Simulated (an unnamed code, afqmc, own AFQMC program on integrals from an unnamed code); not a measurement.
HfN: results and run times by method

HfN has 2 atoms, and is taken here as neutral and with spin multiplicity 4, which need not be its ground state. A run at the CCSD(T)/def2-QZVPP level (138 basis functions) finished in 32 s in the unnamed code, on one NVIDIA H100 GPU and 2 threads of an AMD EPYC 7R13 (Zen 3).

Neighbour distances: Hf–N 1.72 Å. Single points, run with the unnamed code. Settings: core potential.

Method    Basis                       Energy (hartree)  Correlation energy (hartree)  Wall time  Hardware                                            Notes
PBE       def2-SVP (46 functions)     −102.48544        –                             4.5 s      1 thread, Intel Xeon 6975P-C (Granite Rapids)       unrestricted
r²SCAN    def2-SVP (46 functions)     −102.51858        –                             10 s       1 thread, Intel Xeon 6975P-C (Granite Rapids)       unrestricted
HF        def2-SVP (46 functions)     −101.70847        –                             0.87 s     1 thread, Intel Xeon 6975P-C (Granite Rapids)       unrestricted
HSE06     def2-SVP (46 functions)     −102.44257        –                             1.9 s      1 thread, Intel Xeon 6975P-C (Granite Rapids)       unrestricted
PBE0      def2-SVP (46 functions)     −102.44576        –                             1.6 s      1 thread, Intel Xeon 6975P-C (Granite Rapids)       unrestricted
ωB97M-V   def2-SVP (46 functions)     −102.41182        –                             7.5 s      1 thread, Intel Xeon 6975P-C (Granite Rapids)       unrestricted
B2PLYP    def2-SVP (46 functions)     −102.29437        –                             2.6 s      1 thread, Intel Xeon 6975P-C (Granite Rapids)       5 frozen orbitals; unrestricted
MP2       def2-SVP (46 functions)     −101.90824        −0.20644                      2.4 s      1 thread, Intel Xeon 6975P-C (Granite Rapids)       5 frozen orbitals; restricted open-shell
RPA@PBE   def2-SVP (46 functions)     −102.02789        −0.34589                      7.0 s      1 thread, Intel Xeon 6975P-C (Granite Rapids)       5 frozen orbitals; unrestricted
CCSD(T)   def2-SVP (46 functions)     −101.92729        −0.21882                      8.0 s      1 thread, Intel Xeon 6975P-C (Granite Rapids)       5 frozen orbitals; unrestricted
CCSD(T)   def2-QZVPP (138 functions)  −102.07479        −0.27687                      32 s       1 × NVIDIA H100 + 2 threads, AMD EPYC 7R13 (Zen 3)  5 frozen orbitals; unrestricted
CCSDT(Q)  def2-SVP (46 functions)     −101.92874        −0.22026                      24 s       1 thread, Intel Xeon 6975P-C (Granite Rapids)       5 frozen orbitals; unrestricted

No ratio to PBE/def2-SVP is drawn for the higher levels, because of different hardware or settings or searches for a lower state. CCSDT(Q)/def2-SVP lies 1.45 millihartree below CCSD(T)/def2-SVP.

Another geometry was used too. Neighbour distances: Hf–N 1.79 Å. The geometry need not be a minimum. Single points, computed with afqmc (an in-house AFQMC program). Settings: def2-SVP (46 functions); unrestricted; 9 correlated electrons; integrals made beforehand.

Method      Energy (hartree)  Hardware                                            Notes
AFQMC/CISD  −101.93478        1 thread, Arm Neoverse V2                           phaseless, with the CISD trial state; statistical error 0.92 millihartree
AFQMC/CISD  −101.93571        1 × NVIDIA H100 + 2 threads, AMD EPYC 7R13 (Zen 3)  phaseless, with the CISD trial state; statistical error 0.21 millihartree

The CCSD(T)/def2-QZVPP run was launched with:
    dft run in.yaml --threads 2 --pin off --events-out ev --progress --plain --max-ram 24576MiB --backend cuda --devices 0, --max-vram 18GiB

Each time is the wall time of a single run on a shared host, where other jobs can slow it. Other jobs may have used the GPU too. The times of the unnamed code are those of a development build of December 2026. Unless noted, its times include a search for a lower state from other starts. The results hold for the settings shown, and need not be converged.
